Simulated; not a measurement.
C2H9InO2 at 2 levels of theory: results, times and hardware

C2H9InO2 has 14 atoms, and is taken here with a charge of +1 and with spin multiplicity 2. A run at the LC-ωPBE/def2-SVP level (127 basis functions) needed 8.5 s, on 4 threads of an Arm Neoverse V1. Every run below took under five minutes.

Neighbour distances: In–O 2.08 to 2.40 Å, In–C 2.14 Å, O–H 0.96 to 1.00 Å, C–H 1.09 Å. Single points with forces, computed with an electronic-structure code. Settings: restricted open-shell. Each one ran with 4 threads of an Arm Neoverse V1.

Method   Basis                         Energy (hartree)  Wall time  Notes
PBE      ANO-RCC-VTZP (314 functions)  −6112.27350       71 s
LC-ωPBE  def2-SVP (127 functions)      −421.60596        8.5 s      core potential

No cost ratio is given, since the runs differ in settings.

The LC-ωPBE/def2-SVP run was launched with:
    dft run in.yaml --threads 4 --pin off --events-out ev --progress --plain --max-ram 11315MiB

Each time is the wall time of a single run on a shared host, where other jobs can slow it. The program was a development build of December 2026, and later builds may differ in speed. Unless noted, its times include a search for a lower state from other starts. The results hold for the settings shown, and need not be converged.
